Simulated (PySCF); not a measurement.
# C5H8OS at 2 levels of theory: results, times and hardware

C5H8OS (SMILES CSC(C)=CC=O) has 15 atoms, and is taken here as neutral and with spin multiplicity 1. An NMR calculation at the PBE0/pcSseg-1 level (166 basis functions) took 38 s in PySCF, on 1 thread of an AMD EPYC. Every run below took under a minute.

Neighbour distances: C–S 1.74 to 1.81 Å, C–O 1.22 Å, C–C 1.35 to 1.50 Å, C–H 1.08 to 1.11 Å. NMR calculations, run with PySCF 2.14.0 (with in-house routines). Settings: pcSseg-1 (166 functions); density fitting. Each one ran with 1 thread of an AMD EPYC.

| Method | Mean C shielding (ppm) | Mean H shielding (ppm) | HOMO–LUMO gap (eV) | Wall time | Notes |
| --- | --- | --- | --- | --- | --- |
| PBE0 | 77.8 | 27.88 | 5.00 | 38 s |  |
| mPW1PW91 | 75.0 | 27.77 | 5.02 | 47 s | continuum solvent, dimethylsulfoxide |

No cost ratio is given, since the runs differ in settings.

Times are wall-clock times, each measured once on a shared host, where other jobs can slow it. Results belong to these settings; their convergence is not shown here.
